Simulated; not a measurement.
# The cost of calculations on Ga3Sb

The system is a crystal of composition Ga3Sb. A relaxation of cell and atoms at the r²SCAN level (4 atoms, 6×6×4 k mesh) needed 34 s, on 1 thread of an Intel Xeon 6975P-C (Granite Rapids). Every run below took under a minute.

Starting cell: 4 atoms, space group P6/mmm, edges of 4.633, 4.633 and 4.889 Å, angles of 90°, 90° and 120°, 22.72 Å³ per atom. Relaxations of cell and atoms, computed with an electronic-structure code. Settings: a 6×6×4 k mesh; no spin polarisation.

| Method | Basis | Relaxed volume (Å³/atom) | Gap (eV) | Wall time | Hardware |
| --- | --- | --- | --- | --- | --- |
| PBE | PAW, 420 eV | 32.07 | none | 53 s | 1 thread, Intel Xeon Platinum 8259CL (Cascade Lake) |
| r²SCAN | PAW, 500 eV | 30.46 | none | 34 s | 1 thread, Intel Xeon 6975P-C (Granite Rapids) |

No cost ratio is given, since the runs differ in hardware and settings.

The r²SCAN run was launched with `dft run input.yaml --threads 1 --pin off --max-ram 3072MiB --backend cpu --events-out ev --progress --plain --runs-dir out`.

Times are wall-clock times, each measured once on a shared host, where other jobs can slow it. The times of the program are those of a development build of December 2026. Results belong to these settings; their convergence is not shown here.
